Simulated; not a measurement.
# Cu5H6: results and run times by method

Cu5H6 has 11 atoms, and is taken here with a charge of −1 and with spin multiplicity 1. A run at the PBE0-D4/def2-TZVPD level (294 basis functions) finished in 12 s, on 4 threads of an Intel Xeon Platinum 8488C (Sapphire Rapids).

Neighbour distances: Cu–Cu 2.33 to 2.87 Å, Cu–H 1.60 to 1.89 Å. Single points, run with an electronic-structure code. Settings: def2-TZVPD (294 functions); no search from other starts. Hardware for each run: 4 threads of an Intel Xeon Platinum 8488C (Sapphire Rapids).
- PBE-D4 (started from an earlier run): 4.5 s; energy −8205.22692 hartree, HOMO–LUMO gap 1.48 eV
- PBE0-D4: 12 s; energy −8205.18169 hartree, HOMO–LUMO gap 3.12 eV
- r²SCANh-D4 (started from an earlier run): 17 s; energy −8206.25633 hartree, HOMO–LUMO gap 2.35 eV

No ratio to PBE-D4 is drawn for PBE0-D4 or r²SCANh-D4, because of different settings or a start from an earlier run.

The PBE0-D4 run was launched with `dft run in.yaml --threads 4 --pin off --events-out ev --progress --plain --max-ram 4787MiB`.

Times are wall-clock times, each measured once on a host shared with other jobs, which makes it rough. The times of the program are those of a development build of December 2026. The results hold for the settings shown, and need not be converged.
